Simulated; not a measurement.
# How long does CCSD(T) take for Na8N?

Na8N has 9 atoms, and is taken here with a charge of −1 and with spin multiplicity 1. A run at the CCSD(T)/def2-SVPD level (164 basis functions) needed 4.0 min, on 4 threads of an Intel Xeon Platinum 8259CL (Cascade Lake), building on an earlier run. Every run below took under five minutes.

Neighbour distances: Na–Na 3.06 to 3.92 Å, Na–N 2.27 to 2.38 Å. Single points, computed with an electronic-structure code. Settings: no search from other starts. Each run used 4 threads of an Intel Xeon Platinum 8259CL (Cascade Lake).

| Method | Basis | Energy (hartree) | Correlation energy (hartree) | HOMO–LUMO gap (eV) | Wall time | Notes |
| --- | --- | --- | --- | --- | --- | --- |
| PBE-D4 | def2-TZVPD (317 functions) | −1352.22244 | – | 0.50 | 11 s | started from an earlier run; also forces |
| r²SCAN-D4 | def2-TZVPD (317 functions) | −1352.91372 | – | 0.58 | 18 s | started from an earlier run |
| HF | STO-3G (77 functions) | −1330.80518 | – | 4.53 | 0.55 s |  |
| BHLYP-D4 | def2-TZVPD (317 functions) | −1353.05276 | – | 1.89 | 23 s | started from an earlier run |
| PBE0-D4 | def2-TZVPD (317 functions) | −1352.31096 | – | 1.26 | 22 s | started from an earlier run |
| r²SCAN0-D4 | def2-TZVPD (317 functions) | −1352.83354 | – | 1.27 | 26 s | started from an earlier run |
| PBE-QIDH | def2-TZVPD (317 functions) | −1352.00770 | – | – | 26 s | 9 frozen orbitals; started from an earlier run |
| MP2 | def2-TZVPD (317 functions) | −1351.00024 | −1.71956 | – | 32 s | 9 frozen orbitals; started from an earlier run |
| CCSD(T) | def2-SVPD (164 functions) | −1349.15293 | −0.40247 | – | 4.0 min | 9 frozen orbitals; started from an earlier run |

No ratio to PBE-D4/def2-TZVPD is drawn for the higher levels, since the runs differ in settings. The highest filled level lies above zero in at least one run, where the extra charge is then held only by the finite basis.

The CCSD(T)/def2-SVPD run was launched with `dft run in.yaml --threads 4 --pin off --events-out ev --progress --plain --max-ram 4787MiB`.

Times are wall-clock times, each measured once on a shared host, where other jobs can slow it. The times of the program are those of a development build of December 2026. The results hold for the settings shown, and need not be converged.
